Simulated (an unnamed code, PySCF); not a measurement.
C5H8Cl at 3 levels of theory: results, times and hardware

C5H8Cl (SMILES C=C[CH+]CCCl) has 14 atoms, and is taken here with a charge of +1 and with spin multiplicity 1.

Neighbour distances: C–Cl 1.78 Å, C–C 1.36 to 1.55 Å, C–H 1.08 to 1.10 Å. Single points, computed with the unnamed code. Each run used 2 threads of an Intel Xeon at 2.7 GHz.

Method     Basis                     Energy (hartree)  Wall time  Notes
r²SCAN-D4  def2-SVP (128 functions)  −654.76745        3.0 s      no search from other starts
HF         STO-3G (42 functions)     −645.97851        0.39 s

No cost ratio is given, since the runs differ in settings.

Another geometry was used too. Neighbour distances: C–Cl 1.78 Å, C–C 1.36 to 1.54 Å, C–H 1.08 to 1.10 Å. TDDFT calculation with polarisability, computed with PySCF 2.14.0 (with in-house routines). Settings: def2-SVPD (191 functions); density fitting; PBE0 (6 singlets and 2 triplets). Result: lowest singlet excitation 2.15 eV, HOMO–LUMO gap 3.09 eV.

The r²SCAN-D4/def2-SVP run was launched with:
    dft run input.yaml --threads 2 --pin off --max-ram 4350MiB --events-out events.jsonl --progress --plain --runs-dir runs

Each time is the wall time of a single run on a host shared with other jobs, which makes it rough. The times of the unnamed code are those of a development build of December 2026. Unless noted, its times include a search for a lower state from other starts. The results hold for the settings shown, and need not be converged.
